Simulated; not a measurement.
# B2H2F4: results and run times by method

B2H2F4 (SMILES F[B-]1(F)[F+][BH2-][F+]1) has 8 atoms, and is taken here as neutral and with spin multiplicity 1. A run at the CCSD(T)/def2-SVP level (94 basis functions) took 9.6 s, on 2 threads of an Arm Neoverse V2. Every run below took under ten seconds.

Neighbour distances: B–F 1.32 to 1.55 Å, B–H 1.20 Å. Single points, computed with an electronic-structure code. Hardware for each run: 2 threads of an Arm Neoverse V2.
- MP2 (def2-TZVPP, 214 functions; 6 frozen orbitals): 4.2 s; energy −449.90528 hartree, correlation energy −1.20865 hartree
- CCSD(T) (def2-SVP, 94 functions; 6 frozen orbitals): 9.6 s; energy −449.09550 hartree, correlation energy −0.95814 hartree

No cost ratio is given, since the runs differ in settings.

Another geometry was used too. Neighbour distances: B–F 1.31 to 1.53 Å, B–H 1.17 Å. Single point, run with an electronic-structure code. Settings: def2-SVP (94 functions); no search from other starts. r²SCAN-D4 took 1.5 s on 2 threads of an Arm Neoverse V2. Result: energy −449.92804 hartree, HOMO–LUMO gap 9.01 eV.

The CCSD(T)/def2-SVP run was launched with `dft run input.yaml --threads 2 --pin off --max-ram 5220MiB --events-out events.jsonl --progress --plain --runs-dir runs`.

Each time is the wall time of a single run on a host shared with other jobs, which makes it rough. The program was a development build of December 2026, and later builds may differ in speed. Unless noted, its times include a search for a lower state from other starts. Results belong to these settings; their convergence is not shown here.
